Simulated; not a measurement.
How long does CCSD(T) take for C5H6FOS?

C5H6FOS (SMILES CCc1s[cH+]oc1F) has 14 atoms, and is taken here with a charge of +1 and with spin multiplicity 1. A run at the CCSD(T)/def2-SVP level (146 basis functions) needed 19 s, on 4 threads of an Intel Xeon Platinum 8375C (Ice Lake). Every run below took under a minute.

Neighbour distances include: C–S 1.68 to 1.76 Å, C–F 1.29 Å, C–O 1.31 to 1.36 Å, C–C 1.36 to 1.54 Å. Single points, run with an electronic-structure code. Each one ran with 4 threads of an Intel Xeon Platinum 8375C (Ice Lake).

Method   Basis                       Energy (hartree)  Correlation energy (hartree)  Wall time  Notes
MP2      def2-TZVPP (343 functions)  −765.97718        −1.44943                      7.2 s      12 frozen orbitals
CCSD(T)  def2-SVP (146 functions)    −765.20785        −1.25701                      19 s       12 frozen orbitals

No ratio is drawn from the two times, since the runs differ in settings.

Another geometry was used too. Neighbour distances include: C–S 1.68 to 1.74 Å, C–F 1.30 Å, C–O 1.30 to 1.33 Å, C–C 1.37 to 1.52 Å. Single point, run with an electronic-structure code. Settings: def2-SVP (146 functions); no search from other starts. r²SCAN-D4 took 1.3 s on 4 threads of an Intel Xeon Platinum 8375C (Ice Lake). Result: energy −766.47761 hartree.

The CCSD(T)/def2-SVP run was launched with:
    dft run input.yaml --threads 4 --pin off --max-ram 7830MiB --events-out events.jsonl --progress --plain --runs-dir runs

Each time is the wall time of a single run on a shared host, where other jobs can slow it. The times of the program are those of a development build of December 2026. Unless noted, its times include a search for a lower state from other starts. The results hold for the settings shown, and need not be converged.
